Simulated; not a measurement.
# Timings for C2H8AlO2: HF and r²SCAN

C2H8AlO2 (SMILES C[O][AlH][OH+]C) has 13 atoms, and is taken here with a charge of +1 and with spin multiplicity 1. A run at the r²SCAN-D4/def2-SVP level (114 basis functions) needed 2.2 s, on 2 threads of an Arm Neoverse V1. Every run below took under ten seconds.

Neighbour distances include: Al–O 1.62 to 1.82 Å, C–O 1.43 to 1.45 Å, Al–H 1.49 Å, O–H 0.97 Å. Single points, run with an electronic-structure code. Each one ran with 2 threads of an Arm Neoverse V1.

| Method | Basis | Energy (hartree) | Wall time | Notes |
| --- | --- | --- | --- | --- |
| r²SCAN-D4 | def2-SVP (114 functions) | −473.29799 | 2.2 s | no search from other starts |
| HF | STO-3G (37 functions) | −466.10180 | 0.20 s |  |

No cost ratio is given, since the runs differ in settings.

The r²SCAN-D4/def2-SVP run was launched with `dft run input.yaml --threads 2 --pin off --max-ram 4350MiB --events-out events.jsonl --progress --plain --runs-dir runs`.

Times are wall-clock times, each measured once on a shared host, where other jobs can slow it. The program was a development build of December 2026, and later builds may differ in speed. Unless noted, its times include a search for a lower state from other starts. The results hold for the settings shown, and need not be converged.
